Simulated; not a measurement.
Timings for Al2H6S2: PBE, PBE0 and more

Al2H6S2 has 10 atoms, and is taken here with a charge of +1 and with spin multiplicity 2. A run at the PBE0-D4/def2-TZVP level (184 basis functions) finished in 16 s, on 4 threads of an Arm Neoverse V1, building on an earlier run. Every run below took under a minute.

Neighbour distances: Al–S 2.40 Å, S–H 1.35 Å, Al–H 1.58 Å. Single points, run with an electronic-structure code. Settings: def2-TZVP (184 functions); unrestricted; no search from other starts; started from an earlier run. Each one ran with 4 threads of an Arm Neoverse V1.

Method     Energy (hartree)  Wall time
PBE-D4     −1284.01923       4.7 s
r²SCAN-D4  −1284.52701       11 s
PBE0-D4    −1284.12187       16 s

No ratio to PBE-D4 is drawn for r²SCAN-D4 or PBE0-D4, because of a start from an earlier run.

The PBE0-D4 run was launched with:
    dft run in.yaml --threads 4 --pin off --events-out ev --progress --plain --max-ram 3916MiB

Times are wall-clock times, each measured once on a host shared with other jobs, which makes it rough. The program was a development build of December 2026, and later builds may differ in speed. The results hold for the settings shown, and need not be converged.
